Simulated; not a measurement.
Timings for CH4BO: HF and r²SCAN

CH4BO has 7 atoms, and is taken here with a charge of −1 and with spin multiplicity 1. A run at the r²SCAN-D4/def2-SVPD level (95 basis functions) finished in 2.6 s, on 1 thread of an Intel Xeon Platinum 8259CL (Cascade Lake). Every run below took under ten seconds.

Neighbour distances: C–O 1.24 Å, B–C 1.40 Å, B–H 1.21 Å. No bond of normal length joins CH2BO, H and H, which come within 0.81 Å. Single points, run with an electronic-structure code. Each one ran with 1 thread of an Intel Xeon Platinum 8259CL (Cascade Lake).

Method     Basis                     Energy (hartree)  Wall time  Notes
r²SCAN-D4  def2-SVPD (95 functions)  −140.36178        2.6 s      no search from other starts
HF         STO-3G (19 functions)     −137.68186        0.18 s

No ratio is drawn from the two times, since the runs differ in settings.

The r²SCAN-D4/def2-SVPD run was launched with:
    dft run input.yaml --threads 1 --pin off --max-ram 2610MiB --events-out events.jsonl --progress --plain --runs-dir runs

Times are wall-clock times, each measured once on a shared host, where other jobs can slow it. The times of the program are those of a development build of December 2026. Unless noted, its times include a search for a lower state from other starts. Results belong to these settings; their convergence is not shown here.
